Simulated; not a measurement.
# What PBE and CCSDT(Q) cost for CV

CV has 2 atoms, and is taken here as neutral and with spin multiplicity 4, which need not be its ground state. A run at the CCSDT(Q)/def2-TZVPP level (95 basis functions) needed 26 s, on one NVIDIA H100 GPU and 2 threads of an AMD EPYC 7R13 (Zen 3). Every run below took under a minute.

Neighbour distances: V–C 1.64 Å. Single points, run with an electronic-structure code. Settings: def2-TZVPP (95 functions).

| Method | Energy (hartree) | Correlation energy (hartree) | Wall time | Hardware | Notes |
| --- | --- | --- | --- | --- | --- |
| BLYP | −981.93928 | – | 3.5 s | 1 × NVIDIA H100 + 2 threads, AMD EPYC 7R13 (Zen 3) | unrestricted |
| PBE | −981.63373 | – | 5.0 s | 1 × NVIDIA H100 + 2 threads, AMD EPYC 7R13 (Zen 3) | unrestricted |
| r²SCAN | −981.85124 | – | 4.4 s | 1 × NVIDIA H100 + 2 threads, AMD EPYC 7R13 (Zen 3) | unrestricted |
| HF | −980.57044 | – | 16 s | 1 thread, AMD EPYC 7R13 (Zen 3) | unrestricted |
| B3LYP | −981.91090 | – | 1.9 s | 1 × NVIDIA H100 + 2 threads, AMD EPYC 7R13 (Zen 3) | unrestricted |
| PBE0 | −981.63025 | – | 1.9 s | 1 × NVIDIA H100 + 2 threads, AMD EPYC 7R13 (Zen 3) | unrestricted |
| ωB97M-V | −981.79625 | – | 2.8 s | 1 × NVIDIA H100 + 2 threads, AMD EPYC 7R13 (Zen 3) | unrestricted |
| B2PLYP | −981.58307 | – | 6.5 s | 1 × NVIDIA H100 + 2 threads, AMD EPYC 7R13 (Zen 3) | 10 frozen orbitals; unrestricted |
| RPA@PBE | −980.98893 | −0.52667 | 4.5 s | 1 × NVIDIA H100 + 2 threads, AMD EPYC 7R13 (Zen 3) | 10 frozen orbitals; unrestricted |
| CCSDT(Q) | −980.85401 | −0.36180 | 26 s | 1 × NVIDIA H100 + 2 threads, AMD EPYC 7R13 (Zen 3) | 10 frozen orbitals; restricted open-shell |

No ratio to PBE is drawn for the higher levels, because of different settings or searches for a lower state. ⟨S²⟩ of the unrestricted determinant reaches 5.17, against 3.75 for a pure spin state. The T1 diagnostic reaches 0.099, so coupled cluster is less dependable here than usual.

The CCSDT(Q) run was launched with `dft run in.yaml --threads 2 --pin off --events-out ev --progress --plain --max-ram 16896MiB --backend cuda --devices 0, --max-vram 18GiB`.

Times are wall-clock times, each measured once on a shared host, where other jobs can slow it. Other jobs may have used the GPU too. The times of the program are those of a development build of December 2026. Unless noted, its times include a search for a lower state from other starts. Results belong to these settings; their convergence is not shown here.
